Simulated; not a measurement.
# SiH2SOF: results and run times by method

SiH2SOF (SMILES O[SiH](F)[S]) has 6 atoms, and is taken here as neutral and with spin multiplicity 2. A run at the CCSD(T)/aug-cc-pVDZ level (118 basis functions) finished in 5.1 min, on 1 thread of an Arm Neoverse V1.

Neighbour distances include: Si–S 2.12 Å, Si–F 1.59 Å, Si–O 1.63 Å, Si–H 1.47 Å. Single points, run with an electronic-structure code. Settings: unrestricted. Hardware for each run: 1 thread of an Arm Neoverse V1.

| Method | Basis | Energy (hartree) | Correlation energy (hartree) | Wall time | Notes |
| --- | --- | --- | --- | --- | --- |
| PBE | aug-cc-pVDZ (118 functions) | −863.57002 | – | 34 s |  |
| SVWN5 | aug-cc-pVDZ (118 functions) | −860.36263 | – | 17 s |  |
| HF | aug-cc-pVDZ (118 functions) | −862.07736 | – | 23 s |  |
| B3LYP | 6-31G* (72 functions) | −864.03744 | – | 20 s |  |
| MP2 | aug-cc-pVDZ (118 functions) | −862.68982 | −0.61246 | 21 s | 12 frozen orbitals |
| CCSD(T) | aug-cc-pVDZ (118 functions) | −862.73844 | −0.66108 | 5.1 min | 12 frozen orbitals |

No ratio to PBE/aug-cc-pVDZ is drawn for B3LYP/6-31G*, MP2/aug-cc-pVDZ or CCSD(T)/aug-cc-pVDZ, because of different settings or searches for a lower state. MP2/aug-cc-pVDZ gives 93 % of the correlation energy of CCSD(T)/aug-cc-pVDZ.

Neighbour distances at the start include: Si–S 2.13 Å, Si–F 1.58 Å, Si–O 1.64 Å, Si–H 1.48 Å. Geometry optimisation, run with an electronic-structure code. Settings: STO-3G (30 functions); unrestricted. r²SCAN-D4 took 88 s on 1 thread of an Arm Neoverse V2. Result: energy −853.59843 hartree, dipole 0.60 D.

The CCSD(T)/aug-cc-pVDZ run was launched with `dft run run.yaml --threads 1 --pin off --max-ram 2610MiB --events-out events.jsonl --progress --plain --runs-dir runs`.

Times are wall-clock times, each measured once on a shared host, where other jobs can slow it. The times of the program are those of a development build of December 2026. Unless noted, its times include a search for a lower state from other starts. The results hold for the settings shown, and need not be converged.
